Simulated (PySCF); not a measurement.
# What CAM-B3LYP and PBE0 cost for C5H13ClSSi

C5H13ClSSi (SMILES CCCCS[SiH](C)Cl) has 21 atoms, and is taken here as neutral and with spin multiplicity 1. A run at the PBE0/def2-SVPD level (282 basis functions) needed 28 s in PySCF, on 1 thread of an Arm Neoverse V1. Every run below took under a minute.

Neighbour distances include: Si–Cl 2.03 Å, Si–S 2.15 Å, C–S 1.83 Å, Si–C 1.89 Å. NMR calculation, run with PySCF 2.14.0 (with in-house routines). Settings: 6-31G* (150 functions); density fitting. CAM-B3LYP took 26 s on 1 thread of an Arm Neoverse V2. Result: mean C shielding 172.7 ppm, mean H shielding 30.76 ppm, HOMO–LUMO gap 9.64 eV.

Another geometry was used too. Neighbour distances include: Si–Cl 2.08 Å, Si–S 2.13 Å, C–S 1.84 Å, Si–C 1.87 Å. Single point, computed with PySCF 2.14.0 (with in-house routines). Settings: def2-SVPD (282 functions); density fitting; continuum solvent, chloroform. PBE0 took 28 s on 1 thread of an Arm Neoverse V1. Result: energy −1345.21400 hartree, HOMO–LUMO gap 7.02 eV, dipole 2.94 D.

Times are wall-clock times, each measured once on a host shared with other jobs, which makes it rough. The results hold for the settings shown, and need not be converged.
